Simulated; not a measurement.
# C4H6NiO2 at 4 levels of theory: results, times and hardware

C4H6NiO2 has 13 atoms, and is taken here with a charge of +1 and with spin multiplicity 2. A run at the CCSD(T)/def2-SVP level (145 basis functions) finished in 8.8 min, on 4 threads of an Arm Neoverse N1, building on an earlier run.

Neighbour distances: Ni–C 1.77 to 1.98 Å, C–O 1.14 Å, C–H 1.10 Å. Single points, run with an electronic-structure code. Settings: unrestricted; no search from other starts. Each run used 4 threads of an Arm Neoverse N1.
- PBE-D4 (def2-TZVP, 267 functions; started from an earlier run): 31 s; energy −1814.06741 hartree
- r²SCAN-D4 (def2-TZVP, 267 functions; started from an earlier run): 28 s; energy −1814.46831 hartree
- PBE0-D4 (def2-TZVP, 267 functions): 25 s; energy −1814.02559 hartree
- CCSD(T) (def2-SVP, 145 functions; 11 frozen orbitals; started from an earlier run): 8.8 min; energy −1812.12774 hartree, correlation energy −1.42749 hartree

No ratio to PBE-D4/def2-TZVP is drawn for r²SCAN-D4/def2-TZVP, PBE0-D4/def2-TZVP or CCSD(T)/def2-SVP, because of different settings or a start from an earlier run. ⟨S²⟩ of the unrestricted determinant reaches 1.28, against 0.75 for a pure spin state.

The CCSD(T)/def2-SVP run was launched with `dft run in.yaml --threads 4 --pin off --events-out ev --progress --plain --max-ram 4787MiB`.

Each time is the wall time of a single run on a host shared with other jobs, which makes it rough. The times of the program are those of a development build of December 2026. Results belong to these settings; their convergence is not shown here.
